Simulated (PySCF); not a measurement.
# Timings for CH6O3: CAM-B3LYP and PBE0

CH6O3 (SMILES C=O.O.O) has 10 atoms, and is taken here as neutral and with spin multiplicity 1. An NMR calculation at the PBE0/pcSseg-2 level (228 basis functions) finished in 21 s in PySCF, on 1 thread of an Arm Neoverse V2. Every run below took under a minute.

Neighbour distances: C–O 1.21 Å, O–H 0.96 to 0.98 Å, C–H 1.11 Å. No bond of normal length joins CH2O, H2O and H2O, which come within 1.81 Å. TDDFT calculation with polarisability, run with PySCF 2.14.0 (with in-house routines). Settings: def2-SVPD (137 functions); density fitting. CAM-B3LYP (6 singlets and 2 triplets) took 12 s on 1 thread of an Arm Neoverse V2. Result: lowest singlet excitation 4.11 eV, HOMO–LUMO gap 9.22 eV.

The geometry is the same as above. NMR calculation with field gradients, run with PySCF 2.14.0 (with in-house routines). Settings: pcSseg-2 (228 functions); density fitting. PBE0 took 21 s on 1 thread of an Arm Neoverse V2. Result: mean C shielding −36.9 ppm, mean H shielding 25.78 ppm, HOMO–LUMO gap 6.50 eV.

Each time is the wall time of a single run on a shared host, where other jobs can slow it. Results belong to these settings; their convergence is not shown here.
